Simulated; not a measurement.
# VS2 at 10 levels of theory: results, times and hardware

VS2 has 3 atoms, and is taken here as neutral and with spin multiplicity 4, which need not be its ground state. A run at the RPA@PBE/def2-TZVP level (119 basis functions) finished in 3.6 s, on 4 threads of an Intel Xeon Platinum 8259CL (Cascade Lake), building on an earlier run. Every run below took under a minute.

Neighbour distances: V–S 2.09 Å. Single points, computed with an electronic-structure code. Settings: unrestricted; no search from other starts. Each one ran with 4 threads of an Intel Xeon Platinum 8259CL (Cascade Lake).

| Method | Basis | Energy (hartree) | Correlation energy (hartree) | Wall time | Notes |
| --- | --- | --- | --- | --- | --- |
| PBE-D4 | def2-TZVP (119 functions) | −1739.86252 | – | 4.6 s | started from an earlier run |
| revPBE-D4 | def2-TZVP (119 functions) | −1740.18827 | – | 4.2 s | started from an earlier run |
| B97M-V | def2-TZVP (119 functions) | −1739.96593 | – | 16 s | started from an earlier run |
| r²SCAN-D4 | def2-TZVP (119 functions) | −1740.33306 | – | 9.0 s | started from an earlier run |
| HF | STO-3G (36 functions) | −1719.42548 | – | 1.0 s |  |
| CAM-B3LYP-D4 | def2-TZVP (119 functions) | −1740.44555 | – | 8.0 s | started from an earlier run |
| LC-ωPBE | def2-TZVP (119 functions) | −1739.95043 | – | 7.5 s | started from an earlier run |
| r²SCANh-D4 | def2-TZVP (119 functions) | −1740.30734 | – | 14 s | started from an earlier run |
| MP2 | def2-TZVP (119 functions) | −1738.58151 | −0.61934 | 11 s | 15 frozen orbitals; started from an earlier run |
| RPA@PBE | def2-TZVP (119 functions) | −1739.00964 | −1.18722 | 3.6 s | 15 frozen orbitals; started from an earlier run |

No ratio to PBE-D4/def2-TZVP is drawn for the higher levels, because of a start from an earlier run. ⟨S²⟩ of the unrestricted determinant reaches 4.56, against 3.75 for a pure spin state.

The RPA@PBE/def2-TZVP run was launched with `dft run in.yaml --threads 4 --pin off --events-out ev --progress --plain --max-ram 3916MiB`.

Times are wall-clock times, each measured once on a host shared with other jobs, which makes it rough. The times of the program are those of a development build of December 2026. Results belong to these settings; their convergence is not shown here.
